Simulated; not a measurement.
# NbPb3N3: results and run times by method

The system is a crystal of composition NbPb3N3. A run at the r²SCAN level (7 atoms, 4×10×10 k mesh) finished in 4.4 min, on 1 thread of an Arm Neoverse N1. Every run below took under ten minutes.

Cell: 7 atoms, space group Amm2, edges of 7.277, 6.303 and 6.303 Å, angles of 29.6°, 90° and 90°, 20.37 Å³ per atom. Single points with forces and stress, run with an electronic-structure code. Settings: a 4×10×10 k mesh; no spin polarisation. Hardware for each run: 1 thread of an Arm Neoverse N1.

| Method | Basis | Gap (eV) | Pressure (GPa) | Largest force (eV/Å) | Wall time | Notes |
| --- | --- | --- | --- | --- | --- | --- |
| PBE | PAW, 420 eV | none | 0.0 | 0.007 | 9.1 min | also bands on a path, DOS, Bader charges and populations |
| r²SCAN | PAW, 500 eV | none | −2.0 | 0.233 | 4.4 min |  |

No ratio is drawn from the two times, since the runs differ in settings.

The r²SCAN run was launched with `dft run input.yaml --threads 1 --pin off --max-ram 2560MiB --backend cpu --events-out ev --progress --plain --runs-dir out`.

Each time is the wall time of a single run on a host shared with other jobs, which makes it rough. The times of the program are those of a development build of December 2026. Results belong to these settings; their convergence is not shown here.
